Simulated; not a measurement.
# NaSiNH3Br: results and run times by method

NaSiNH3Br (SMILES N[SiH+][Na-][Br]) has 7 atoms, and is taken here as neutral and with spin multiplicity 1. A run at the CCSD(T)/def2-SVP level (94 basis functions) finished in 13 s, on 1 thread of an Arm Neoverse V1.

Neighbour distances include: Na–Br 2.57 Å, Na–Si 2.97 Å, Si–N 1.69 Å, Si–H 1.52 Å. Single points, run with an electronic-structure code. Each one ran with 1 thread of an Arm Neoverse V1.

| Method | Basis | Energy (hartree) | Correlation energy (hartree) | Wall time | Notes |
| --- | --- | --- | --- | --- | --- |
| MP2 | def2-TZVPP (195 functions) | −3080.29578 | −0.77842 | 8.4 s | 16 frozen orbitals |
| CCSD(T) | def2-SVP (94 functions) | −3079.51760 | −0.54519 | 13 s | 16 frozen orbitals |

No cost ratio is given, since the runs differ in settings.

Another geometry was used too. Neighbour distances include: Na–Br 2.54 Å, Na–Si 2.90 Å, Si–N 1.69 Å, Si–H 1.49 Å. Single point, computed with an electronic-structure code. Settings: def2-SVP (94 functions); no search from other starts. r²SCAN-D4 took 3.9 s on 1 thread of an Arm Neoverse V1. Result: energy −3081.97197 hartree.

The CCSD(T)/def2-SVP run was launched with `dft run input.yaml --threads 1 --pin off --max-ram 2610MiB --events-out events.jsonl --progress --plain --runs-dir runs`.

Each time is the wall time of a single run on a host shared with other jobs, which makes it rough. The times of the program are those of a development build of December 2026. Unless noted, its times include a search for a lower state from other starts. Results belong to these settings; their convergence is not shown here.
